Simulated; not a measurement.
# C2H6BCu: results and run times by method

C2H6BCu has 10 atoms, and is taken here as neutral and with spin multiplicity 3, which need not be its ground state. A run at the PBE0/def2-TZVPD level (213 basis functions) finished in 16 s, on 2 threads of an Intel Xeon Platinum 8375C (Ice Lake).

Neighbour distances include: Cu–C 1.93 Å, Cu–B 2.26 Å, B–C 1.54 to 1.59 Å, C–H 1.11 Å. Single point, computed with an electronic-structure code. Settings: def2-TZVPD (213 functions); unrestricted. PBE0 took 16 s on 2 threads of an Intel Xeon Platinum 8375C (Ice Lake). Result: energy −1744.74519 hartree.

Another geometry was used too. Neighbour distances include: Cu–C 1.94 Å, Cu–B 2.19 Å, B–C 1.51 to 1.61 Å, C–H 1.08 to 1.09 Å. Single point, computed with an electronic-structure code. Settings: def2-SVP (103 functions); unrestricted; no search from other starts. r²SCAN-D4 took 2.9 s on 2 threads of an Intel Xeon Platinum 8375C (Ice Lake). Result: energy −1744.69151 hartree.

The PBE0/def2-TZVPD run was launched with `dft run input.yaml --threads 2 --pin off --max-ram 4350MiB --events-out events.jsonl --progress --plain --runs-dir runs`.

Each time is the wall time of a single run on a host shared with other jobs, which makes it rough. The program was a development build of December 2026, and later builds may differ in speed. Unless noted, its times include a search for a lower state from other starts. The results hold for the settings shown, and need not be converged.
